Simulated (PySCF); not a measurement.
How long does PBE0 take for C7H9N?

C7H9N (SMILES CCc1ccncc1) has 17 atoms, and is taken here as neutral and with spin multiplicity 1. An NMR calculation at the PBE0/pcSseg-2 level (414 basis functions) took 2.7 min in PySCF, on 2 threads of an AMD EPYC. Every run below took under five minutes.

Neighbour distances: C–N 1.33 Å, C–C 1.39 to 1.53 Å, C–H 1.08 to 1.09 Å. NMR calculations, run with PySCF 2.14.0 (with in-house routines). Settings: pcSseg-2 (414 functions); density fitting. Each run used 2 threads of an AMD EPYC.

Method   Mean C shielding (ppm)  Mean H shielding (ppm)  HOMO–LUMO gap (eV)  Wall time  Notes
KT3      76.3                    27.18                   4.41                3.5 min
B97-2    72.2                    27.09                   6.30                2.5 min
PBE0     70.7                    26.95                   6.62                2.7 min    also field gradients
ωB97X-D  69.8                    27.06                   10.28               3.4 min

On like hardware and at like settings, ωB97X-D took about as long as KT3. No ratio to KT3 is drawn for PBE0, since the runs differ in settings.

Each time is the wall time of a single run on a shared host, where other jobs can slow it. The results hold for the settings shown, and need not be converged.
